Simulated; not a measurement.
What PBE and r²SCAN cost for MnRh2Al

The system is a crystal of composition MnRh2Al. A run at the r²SCAN level (4 atoms, 14×14×8 k mesh) took 54 s, on 1 thread of an Arm Neoverse V1. Every run below took under a minute.

Cell: 4 atoms, space group P4/mmm, edges of 3.030, 3.030 and 6.086 Å, angles of 90°, 13.97 Å³ per atom. Single points with forces and stress, computed with an electronic-structure code. Settings: a 14×14×8 k mesh; no spin polarisation. Each one ran with 1 thread of an Arm Neoverse V1.

Method  Basis        Gap (eV)  Pressure (GPa)  Largest force (eV/Å)  Wall time
PBE     PAW, 420 eV  none      −10.8           0.295                 16 s
r²SCAN  PAW, 500 eV  none      −16.1           0.286                 54 s

No ratio is drawn from the two times, since the runs differ in settings.

The r²SCAN run was launched with:
    dft run input.yaml --threads 1 --pin off --max-ram 2560MiB --backend cpu --events-out ev --progress --plain --runs-dir out

Each time is the wall time of a single run on a host shared with other jobs, which makes it rough. The program was a development build of December 2026, and later builds may differ in speed. The results hold for the settings shown, and need not be converged.
